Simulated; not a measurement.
# The cost of calculations on C2HNaSi

C2HNaSi has 5 atoms, and is taken here with a charge of −1 and with spin multiplicity 2. A run at the r²SCAN-D4/def2-SVPD level (90 basis functions) took 4.8 s, on 2 threads of an Arm Neoverse V1.

Neighbour distances include: Na–Si 2.78 Å, Si–C 1.81 Å, Na–C 2.36 to 2.39 Å, C–C 1.25 Å. Single points, run with an electronic-structure code. Settings: unrestricted. Hardware for each run: 2 threads of an Arm Neoverse V1.

| Method | Basis | Energy (hartree) | Wall time | Notes |
| --- | --- | --- | --- | --- |
| r²SCAN-D4 | def2-SVPD (90 functions) | −528.14444 | 4.8 s | no search from other starts |
| HF | STO-3G (29 functions) | −520.42331 | 0.42 s |  |

No ratio is drawn from the two times, since the runs differ in settings.

The r²SCAN-D4/def2-SVPD run was launched with `dft run input.yaml --threads 2 --pin off --max-ram 4350MiB --events-out events.jsonl --progress --plain --runs-dir runs`.

Each time is the wall time of a single run on a shared host, where other jobs can slow it. The times of the program are those of a development build of December 2026. Unless noted, its times include a search for a lower state from other starts. The results hold for the settings shown, and need not be converged.
